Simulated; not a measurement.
# How long does B2PLYP take for C8H24N4Ti?

C8H24N4Ti has 37 atoms, and is taken here with a charge of −1 and with spin multiplicity 2. A run at the B2PLYP/def2-TZVP level (561 basis functions) took 12 s, on one NVIDIA H100 GPU and 2 threads of an AMD EPYC 7R13 (Zen 3), building on an earlier run.

Neighbour distances: Ti–N 1.91 Å, Ti–C 2.88 Å, C–N 1.44 to 1.45 Å, C–H 1.10 to 1.11 Å. Single points, computed with an electronic-structure code. Settings: def2-TZVP (561 functions); unrestricted; no search from other starts; density fitting. Each run used one NVIDIA H100 GPU and 2 threads of an AMD EPYC 7R13 (Zen 3).

| Method | Energy (hartree) | Wall time | Notes |
| --- | --- | --- | --- |
| PBE-D4 | −1387.13778 | 17 s | started from an earlier run |
| PBE0-D4 | −1387.20912 | 12 s |  |
| B2PLYP | −1387.33854 | 12 s | 17 frozen orbitals; started from an earlier run |

No ratio to PBE-D4 is drawn for PBE0-D4 or B2PLYP, because of different settings or a start from an earlier run. The highest filled level lies above zero in at least one run, where the extra charge is then held only by the finite basis.

The starting geometry is the same as above. Geometry optimisation, run with an electronic-structure code. Settings: def2-SVP (319 functions); unrestricted; no search from other starts. r²SCAN-D4 took 95 s on one NVIDIA H100 GPU and 2 threads of an AMD EPYC 7R13 (Zen 3). Result: energy −1387.01505 hartree.

The highest filled level lies above zero in at least one run, where the extra charge is then held only by the finite basis.

The B2PLYP/def2-TZVP run was launched with `dft run in.yaml --threads 2 --pin off --events-out ev --progress --plain --max-ram 22528MiB --backend cuda --devices 0, --max-vram 18GiB`.

Each time is the wall time of a single run on a host shared with other jobs, which makes it rough. Other jobs may have used the GPU too. The program was a development build of December 2026, and later builds may differ in speed. Results belong to these settings; their convergence is not shown here.
